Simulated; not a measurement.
# The cost of calculations on Pb3Sn

The system is a crystal of composition Pb3Sn. A run at the r²SCAN level (8 atoms, 6×6×6 k mesh) needed 39 s, on 2 threads of an Arm Neoverse V2. Every run below took under ten minutes.

Cell: 8 atoms, space group P6_3/mmc, edges of 6.872, 6.872 and 5.961 Å, angles of 90°, 90° and 120°, 30.47 Å³ per atom. Single points with forces and stress, run with an electronic-structure code. Settings: no spin polarisation.

| Method | Basis | k mesh | Gap (eV) | Pressure (GPa) | Largest force (eV/Å) | Wall time | Hardware | Notes |
| --- | --- | --- | --- | --- | --- | --- | --- | --- |
| PBE | PAW, 420 eV | 12×12×8 | none | 0.8 | 0.035 | 7.1 min | 2 threads, Arm Neoverse N1 | also analysis of states |
| r²SCAN | PAW, 500 eV | 6×6×6 | none | −0.3 | 0.007 | 39 s | 2 threads, Arm Neoverse V2 | also Bader charges and fields on a grid |

No ratio is drawn from the two times, since the runs differ in hardware and settings.

The r²SCAN run was launched with `dft run input.yaml --threads 2 --pin off --max-ram 4096MiB --backend cpu --events-out ev --progress --plain --runs-dir out`.

Times are wall-clock times, each measured once on a host shared with other jobs, which makes it rough. The program was a development build of December 2026, and later builds may differ in speed. The results hold for the settings shown, and need not be converged.
